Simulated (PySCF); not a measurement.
# How long does PBE0 take for GaH2O?

GaH2O has 4 atoms, and is taken here with a charge of +1 and with spin multiplicity 1. An NMR calculation at the PBE0/pcSseg-3 level (229 basis functions) finished in 41 s in PySCF, on 1 thread of an Arm Neoverse N1. Every run below took under a minute.

Neighbour distances: Ga–O 2.23 Å, O–H 0.97 Å. TDDFT calculation with polarisability, computed with PySCF 2.14.0 (with in-house routines). Settings: def2-TZVPD (112 functions); density fitting. CAM-B3LYP (6 singlets and 2 triplets) took 8.5 s on 1 thread of an Arm Neoverse N1. Result: lowest singlet excitation 7.00 eV, HOMO–LUMO gap 9.76 eV.

The geometry is the same as above. NMR calculation with field gradients, run with PySCF 2.14.0 (with in-house routines). Settings: pcSseg-3 (229 functions); density fitting. PBE0 took 41 s on 1 thread of an Arm Neoverse N1. Result: mean H shielding 27.01 ppm, HOMO–LUMO gap 7.42 eV.

Each time is the wall time of a single run on a shared host, where other jobs can slow it. The results hold for the settings shown, and need not be converged.
